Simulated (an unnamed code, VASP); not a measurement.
# How long does r²SCAN take for Zr5?

The system is a slab of composition Zr5. A relaxation of the atoms at the r²SCAN level (5 atoms, 12×12×1 k mesh) needed 5.9 min in the unnamed code, on 1 thread of an Arm Neoverse N1.

Starting cell: 5 atoms, edges of 3.246, 3.246 and 25.300 Å, angles of 90°, 90° and 120°. Relaxation of the atoms, computed with the unnamed code. Further output: fields on a grid. Settings: plane waves to 500 eV with PAW; a 12×12×1 k mesh; no spin polarisation. r²SCAN took 5.9 min on 1 thread of an Arm Neoverse N1. Result: no gap.

Another structure of this composition, at the start: 5 atoms, edges of 3.233, 3.233 and 25.338 Å, angles of 90°, 90° and 120°. Relaxation of the atoms, computed with VASP 6.6.1. Settings: plane waves to 520 eV with PAW (Zr_sv); a 12×12×1 k mesh; no spin polarisation; PBE. Result: no gap.

The r²SCAN run was launched with `dft run input.yaml --threads 1 --pin off --max-ram 2560MiB --backend cpu --events-out ev --progress --plain --runs-dir out`.

Times are wall-clock times, each measured once on a host shared with other jobs, which makes it rough. The times of the unnamed code are those of a development build of December 2026. Results belong to these settings; their convergence is not shown here.
